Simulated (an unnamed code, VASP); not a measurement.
What PBE and r²SCAN cost for CaCrO2

The system is a crystal of composition CaCrO2. A run at the r²SCAN level (4 atoms, 10×10×10 k mesh) finished in 5.7 min in VASP, with 1 MPI rank on an Intel Xeon.

Starting cell: 4 atoms, space group R-3m, edges of 2.828, 2.828 and 5.776 Å, angles of 75.8°, 104.2° and 120°, 9.60 Å³ per atom. Relaxation of cell and atoms, computed with the unnamed code. Further output: DOS, Bader charges, populations and fields on a grid. Settings: plane waves to 420 eV with fully relativistic PAW; a 7×7×7 k mesh; noncollinear spin; started from an earlier run; PBE+SOC. Result: relaxed volume 10.84 Å³/atom, no gap.

Another cell: 4 atoms, space group R-3m, edges of 2.872, 2.872 and 5.866 Å, angles of 75.8°, 104.2° and 120°, 10.05 Å³ per atom. Single point with forces and stress, run with VASP 6.6.1. Settings: plane waves to 660 eV with PAW (Ca_sv, Cr_pv, O); a 10×10×10 k mesh; no spin polarisation. r²SCAN took 5.7 min with 1 MPI rank on an Intel Xeon. Result: no gap, pressure 22.9 GPa, largest force 3.601 eV/Å.

The forces show that the atoms are well away from equilibrium. The time of r²SCAN includes a first step with PBE, which took 2.0 min.

Each step of the r²SCAN run was launched with:
    mpirun -np 1 vasp_std > vasp.out

Times are wall-clock times, each measured once on a shared host, where other jobs can slow it. The results hold for the settings shown, and need not be converged.
